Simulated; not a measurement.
# The cost of calculations on GeSiH5

GeSiH5 has 7 atoms, and is taken here with a charge of +1 and with spin multiplicity 1. A run at the CCSD(T)/def2-TZVPP level (160 basis functions) took 36 s, on 2 threads of an Arm Neoverse N1. Every run below took under a minute.

Neighbour distances: Ge–Si 2.43 Å, Ge–H 1.54 Å, Si–H 1.54 Å, H–H 0.77 Å. No bond of normal length joins GeSiH3 and H2, which come within 2.06 Å. Single points, run with an electronic-structure code. Settings: def2-TZVPP (160 functions). Each one ran with 2 threads of an Arm Neoverse N1.

| Method | Energy (hartree) | Correlation energy (hartree) | HOMO–LUMO gap (eV) | Wall time | Notes |
| --- | --- | --- | --- | --- | --- |
| PBE-D4 | −2368.65217 | – | – | 2.3 s |  |
| r²SCAN-D4 | −2369.07574 | – | – | 5.0 s |  |
| B3LYP-D4 | −2369.20369 | – | – | 3.5 s |  |
| PBE0-D4 | −2368.73253 | – | 4.16 | 3.3 s |  |
| ωB97M-V | −2368.96675 | – | – | 13 s |  |
| CCSD(T) | −2367.26923 | −0.41834 | – | 36 s | 14 frozen orbitals |

With matching settings and hardware, r²SCAN-D4 took about 2.2 times as long as PBE-D4, ωB97M-V about 5.5 times and CCSD(T) about 16 times.

The CCSD(T) run was launched with `dft run in.yaml --threads 2 --pin off --events-out ev --progress --plain --max-ram 4352MiB`.

Each time is the wall time of a single run on a host shared with other jobs, which makes it rough. The program was a development build of December 2026, and later builds may differ in speed. Unless noted, its times include a search for a lower state from other starts. Results belong to these settings; their convergence is not shown here.
